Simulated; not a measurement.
# Si3NH9: results and run times by method

Si3NH9 (SMILES [SiH3]N[SiH2][SiH3]) has 13 atoms, and is taken here as neutral and with spin multiplicity 1. A run at the MP2/def2-TZVPP level (283 basis functions) needed 9.0 s, on 2 threads of an Intel Xeon Platinum 8259CL (Cascade Lake).

Neighbour distances: Si–Si 2.35 Å, Si–N 1.74 to 1.75 Å, Si–H 1.49 to 1.50 Å, N–H 1.02 Å. Single points, computed with an electronic-structure code. Each one ran with 2 threads of an Intel Xeon Platinum 8259CL (Cascade Lake).

| Method | Basis | Energy (hartree) | Correlation energy (hartree) | HOMO–LUMO gap (eV) | Dipole (D) | Wall time | Notes |
| --- | --- | --- | --- | --- | --- | --- | --- |
| PBE0 | def2-TZVPD (247 functions) | −928.28466 | – | 6.74 | 0.74 | 11 s | also forces |
| MP2 | def2-TZVPP (283 functions) | −927.18125 | −0.59518 | – | – | 9.0 s | 16 frozen orbitals |
| CCSD(T) | def2-SVP (113 functions) | −926.76635 | −0.56124 | – | – | 6.9 s | 16 frozen orbitals |

No ratio to PBE0/def2-TZVPD is drawn for MP2/def2-TZVPP or CCSD(T)/def2-SVP, since the runs differ in settings.

Another geometry was used too. Neighbour distances: Si–Si 2.30 Å, Si–N 1.73 to 1.74 Å, Si–H 1.46 to 1.48 Å, N–H 1.01 Å. Single point, run with an electronic-structure code. Settings: def2-SVP (113 functions); no search from other starts. r²SCAN-D4 took 2.1 s on 2 threads of an Intel Xeon Platinum 8259CL (Cascade Lake). Result: energy −928.22867 hartree.

The MP2/def2-TZVPP run was launched with `dft run input.yaml --threads 2 --pin off --max-ram 4350MiB --events-out events.jsonl --progress --plain --runs-dir runs`.

Times are wall-clock times, each measured once on a shared host, where other jobs can slow it. The program was a development build of December 2026, and later builds may differ in speed. Unless noted, its times include a search for a lower state from other starts. The results hold for the settings shown, and need not be converged.
